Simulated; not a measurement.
Timings for LiSiNH2O: HF and r²SCAN

LiSiNH2O has 6 atoms, and is taken here as neutral and with spin multiplicity 1. A run at the r²SCAN-D4/def2-SVP level (65 basis functions) needed 1.4 s, on 1 thread of an Arm Neoverse V2. Every run below took under ten seconds.

Neighbour distances include: Si–O 1.56 Å, Si–N 1.65 Å, Li–Si 2.45 Å, Li–O 1.79 Å. Single points, run with an electronic-structure code. Each run used 1 thread of an Arm Neoverse V2.

Method     Basis                    Energy (hartree)  Wall time  Notes
r²SCAN-D4  def2-SVP (65 functions)  −427.97379        1.4 s      no search from other starts
HF         STO-3G (26 functions)    −421.68143        0.10 s

No ratio is drawn from the two times, since the runs differ in settings.

The r²SCAN-D4/def2-SVP run was launched with:
    dft run input.yaml --threads 1 --pin off --max-ram 2610MiB --events-out events.jsonl --progress --plain --runs-dir runs

Each time is the wall time of a single run on a host shared with other jobs, which makes it rough. The program was a development build of December 2026, and later builds may differ in speed. Unless noted, its times include a search for a lower state from other starts. Results belong to these settings; their convergence is not shown here.
